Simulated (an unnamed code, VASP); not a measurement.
Ga5Si18P5 at 2 levels of theory: results, times and hardware

The system is an interface cell of composition Ga5Si18P5. A run at the HSE06 level (28 atoms, 4×3×1 k mesh) needed 55 s in the unnamed code, on one NVIDIA H100 GPU and 2 threads of an AMD EPYC 7R13 (Zen 3).

Cell: 28 atoms, edges of 3.846, 5.438 and 26.898 Å, angles of 90°. Single point with forces, populations, fields on a grid and analysis of states, computed with the unnamed code. Settings: plane waves to 420 eV with PAW; a 4×3×1 k mesh; no spin polarisation. HSE06 took 55 s on one NVIDIA H100 GPU and 2 threads of an AMD EPYC 7R13 (Zen 3). Result: gap 1.34 eV, largest force 0.113 eV/Å.

The cell is the same as above. Single point with forces and stress, computed with VASP 6.6.1. Settings: plane waves to 400 eV with PAW (Ga_d, P, Si); a 6×4×1 k mesh; no spin polarisation; PBEsol. Result: gap 0.64 eV, largest force 0.011 eV/Å.

The HSE06 run was launched with:
    dft run in.yaml --threads 2 --pin off --max-ram 20900MiB --runs-dir r --events-out ev --progress --plain --backend cuda --devices 0, --max-vram 18GiB

Each time is the wall time of a single run on a host shared with other jobs, which makes it rough. Other jobs may have used the GPU too. The times of the unnamed code are those of a development build of December 2026. Gaps lie between the cell's highest filled and lowest empty level on the k mesh. Results belong to these settings; their convergence is not shown here.
